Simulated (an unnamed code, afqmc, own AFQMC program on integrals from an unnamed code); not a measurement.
# TiSiH3OF2 at 9 levels of theory: results, times and hardware

TiSiH3OF2 has 8 atoms, and is taken here as neutral and with spin multiplicity 4, which need not be its ground state. A run at the CCSD(T)/def2-TZVPP level (241 basis functions) finished in 27 s in the unnamed code, on one NVIDIA H100 GPU and 1 thread of an AMD EPYC 7R13 (Zen 3).

Neighbour distances: Ti–F 1.79 to 1.89 Å, Ti–O 2.11 Å, Si–O 1.70 Å, Si–H 1.48 to 1.50 Å. Single points, computed with the unnamed code. Settings: unrestricted. Each one ran with one NVIDIA H100 GPU and 1 thread of an AMD EPYC 7R13 (Zen 3).

| Method | Basis | Energy (hartree) | Correlation energy (hartree) | Wall time | Notes |
| --- | --- | --- | --- | --- | --- |
| PBE | def2-TZVP (193 functions) | −1415.23379 | – | 9.5 s |  |
| r²SCAN | def2-TZVP (193 functions) | −1415.70792 | – | 9.0 s |  |
| B3LYP | def2-TZVP (193 functions) | −1415.92074 | – | 8.0 s |  |
| PBE0 | def2-TZVP (193 functions) | −1415.27503 | – | 9.0 s |  |
| ωB97M-V | def2-TZVP (193 functions) | −1415.71658 | – | 12 s |  |
| B2PLYP | def2-TZVP (193 functions) | −1415.34445 | – | 12 s | 17 frozen orbitals |
| MP2 | def2-QZVPP (424 functions) | −1414.13855 | −0.98580 | 33 s | 17 frozen orbitals |
| CCSD(T) | def2-TZVPP (241 functions) | −1414.08928 | −0.97443 | 27 s | 17 frozen orbitals |

No ratio to PBE/def2-TZVP is drawn for the higher levels, because of different settings or searches for a lower state.

The geometry is the same as above. Single point, run with afqmc (an in-house AFQMC program). Settings: def2-SVP (106 functions); unrestricted; 31 correlated electrons; integrals made beforehand; AFQMC/HF (phaseless, with the HF trial state; statistical error 1.67 millihartree) on one NVIDIA H100 GPU and 2 threads of an AMD EPYC 7R13 (Zen 3). Result: energy −1413.30185 hartree.

The CCSD(T)/def2-TZVPP run was launched with `dft run in.yaml --threads 1 --pin off --events-out ev --progress --plain --max-ram 24576MiB --backend cuda --devices 0, --max-vram 18GiB`.

Each time is the wall time of a single run on a host shared with other jobs, which makes it rough. Other jobs may have used the GPU too. The times of the unnamed code are those of a development build of December 2026. Unless noted, its times include a search for a lower state from other starts. The results hold for the settings shown, and need not be converged.
